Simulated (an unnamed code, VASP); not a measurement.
The cost of calculations on RbAlCl4

The system is a periodic cell of composition RbAlCl4. A run at the r²SCAN level (24 atoms, 3×4×3 k mesh) finished in 3.5 min in the unnamed code, on 1 thread of an Arm Neoverse V1.

Cell: 24 atoms, space group Pnma, edges of 11.238, 7.039 and 9.278 Å, angles of 90°, 30.58 Å³ per atom. Single points with forces and stress, computed with the unnamed code. Settings: no spin polarisation.

Method  Basis        k mesh  Gap (eV)  Pressure (GPa)  Largest force (eV/Å)  Wall time  Hardware                    Notes
PBE     PAW, 420 eV  2×4×2   5.39      1.3             0.193                 22 s       4 threads, Arm Neoverse V1
r²SCAN  PAW, 500 eV  3×4×3   6.09      0.1             0.045                 3.5 min    1 thread, Arm Neoverse V1   also populations and field gradients

No ratio is drawn from the two times, since the runs differ in hardware and settings.

The cell is the same as above. Single point with forces, stress and field gradients, run with VASP 6.6.1. Settings: plane waves to 440 eV with PAW (Al, Cl, Rb_sv); a 3×4×3 k mesh; no spin polarisation. r²SCAN result: gap 6.11 eV, pressure −0.1 GPa, largest force 0.025 eV/Å.

The r²SCAN (unnamed code) run was launched with:
    dft run input.yaml --threads 1 --pin off --max-ram 2560MiB --backend cpu --events-out ev --progress --plain --runs-dir out

Each time is the wall time of a single run on a host shared with other jobs, which makes it rough. The times of the unnamed code are those of a development build of December 2026. Gaps are read on the k mesh, which can miss the band edges. Results belong to these settings; their convergence is not shown here.
